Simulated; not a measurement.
# What r²SCAN and PBE0 cost for C2H9AlS

C2H9AlS (SMILES [CH3][AlH-]([CH3])[SH2+]) has 13 atoms, and is taken here as neutral and with spin multiplicity 3, which need not be its ground state. A run at the PBE0/def2-TZVPD level (244 basis functions) finished in 88 s, on 2 threads of an Arm Neoverse V1. Every run below took under five minutes.

Neighbour distances include: Al–S 2.61 Å, Al–C 1.97 to 1.98 Å, S–H 1.35 Å, Al–H 1.61 Å. Single point, run with an electronic-structure code. Settings: def2-TZVPD (244 functions); unrestricted. PBE0 took 88 s on 2 threads of an Arm Neoverse V1. Result: energy −721.73319 hartree.

Another geometry was used too. Neighbour distances include: Al–S 2.57 Å, Al–C 1.99 to 2.00 Å, S–H 1.33 Å, Al–H 1.56 Å. Single point, computed with an electronic-structure code. Settings: def2-SVP (109 functions); unrestricted; no search from other starts. r²SCAN-D4 took 6.3 s on 2 threads of an Arm Neoverse V1. Result: energy −721.66376 hartree.

The PBE0/def2-TZVPD run was launched with `dft run input.yaml --threads 2 --pin off --max-ram 5220MiB --events-out events.jsonl --progress --plain --runs-dir runs`.

Times are wall-clock times, each measured once on a shared host, where other jobs can slow it. The times of the program are those of a development build of December 2026. Unless noted, its times include a search for a lower state from other starts. The results hold for the settings shown, and need not be converged.
